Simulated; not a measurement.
# What r²SCAN and CCSD(T) cost for C4H12BNSi

C4H12BNSi (SMILES BN1CC(C)C[SiH2]1) has 19 atoms, and is taken here as neutral and with spin multiplicity 1. A run at the CCSD(T)/def2-SVP level (162 basis functions) needed 61 s, on 4 threads of an Arm Neoverse V1. Every run below took under five minutes.

Neighbour distances include: Si–N 1.79 Å, Si–C 1.90 Å, C–N 1.48 Å, C–C 1.53 to 1.55 Å. Single points, run with an electronic-structure code. Each one ran with 4 threads of an Arm Neoverse V1.

| Method | Basis | Energy (hartree) | Correlation energy (hartree) | Wall time | Notes |
| --- | --- | --- | --- | --- | --- |
| MP2 | def2-TZVPP (396 functions) | −527.80246 | −1.12321 | 18 s | 11 frozen orbitals |
| CCSD(T) | def2-SVP (162 functions) | −527.35144 | −1.03413 | 61 s | 11 frozen orbitals |

No ratio is drawn from the two times, since the runs differ in settings.

Another geometry was used too. Neighbour distances include: Si–N 1.75 Å, Si–C 1.90 Å, C–N 1.46 Å, C–C 1.52 to 1.53 Å. Single point, run with an electronic-structure code. Settings: def2-SVP (162 functions); no search from other starts. r²SCAN-D4 took 3.6 s on 4 threads of an Arm Neoverse V1. Result: energy −528.34968 hartree.

The CCSD(T)/def2-SVP run was launched with `dft run input.yaml --threads 4 --pin off --max-ram 7830MiB --events-out events.jsonl --progress --plain --runs-dir runs`.

Times are wall-clock times, each measured once on a host shared with other jobs, which makes it rough. The program was a development build of December 2026, and later builds may differ in speed. Unless noted, its times include a search for a lower state from other starts. Results belong to these settings; their convergence is not shown here.
